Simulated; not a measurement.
# CH5ISnZn: results and run times by method

CH5ISnZn has 9 atoms, and is taken here as neutral and with spin multiplicity 1. A run at the r²SCAN-D4/def2-SVP level (122 basis functions) needed 3.3 s, on 2 threads of an Arm Neoverse V1. Every run below took under ten seconds.

Neighbour distances include: Sn–I 2.72 Å, Zn–I 3.22 Å, Zn–Sn 3.04 Å, Zn–C 1.98 Å. No bond of normal length joins CH3ISnZn, H and H, which come within 2.02 Å. Single points, run with an electronic-structure code. Each run used 2 threads of an Arm Neoverse V1.
- r²SCAN-D4 (def2-SVP, 122 functions; no search from other starts; core potential): 3.3 s; energy −2332.40138 hartree
- HF (STO-3G, 82 functions): 5.7 s; energy −14611.46695 hartree

No cost ratio is given, since the runs differ in settings.

The r²SCAN-D4/def2-SVP run was launched with `dft run input.yaml --threads 2 --pin off --max-ram 4350MiB --events-out events.jsonl --progress --plain --runs-dir runs`.

Each time is the wall time of a single run on a shared host, where other jobs can slow it. The program was a development build of December 2026, and later builds may differ in speed. Unless noted, its times include a search for a lower state from other starts. Results belong to these settings; their convergence is not shown here.
